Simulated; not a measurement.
# BGeH5S at 2 levels of theory: results, times and hardware

BGeH5S (SMILES [BH3-][GeH+][SH]) has 8 atoms, and is taken here as neutral and with spin multiplicity 1. A run at the r²SCAN-D4/def2-SVP level (89 basis functions) took 0.83 s, on 2 threads of an Intel Xeon 6975P-C (Granite Rapids). Every run below took under ten seconds.

Neighbour distances include: Ge–S 2.21 Å, B–Ge 2.16 Å, Ge–H 1.63 Å, S–H 1.33 Å. Single points, run with an electronic-structure code. Hardware for each run: 2 threads of an Intel Xeon 6975P-C (Granite Rapids).

| Method | Basis | Energy (hartree) | HOMO–LUMO gap (eV) | Wall time | Notes |
| --- | --- | --- | --- | --- | --- |
| r²SCAN-D4 | def2-SVP (89 functions) | −2502.57336 | 3.71 | 0.83 s | no search from other starts |
| HF | STO-3G (37 functions) | −2472.16991 | – | 0.14 s |  |

No cost ratio is given, since the runs differ in settings.

The r²SCAN-D4/def2-SVP run was launched with `dft run input.yaml --threads 2 --pin off --max-ram 4350MiB --events-out events.jsonl --progress --plain --runs-dir runs`.

Times are wall-clock times, each measured once on a host shared with other jobs, which makes it rough. The program was a development build of December 2026, and later builds may differ in speed. Unless noted, its times include a search for a lower state from other starts. The results hold for the settings shown, and need not be converged.
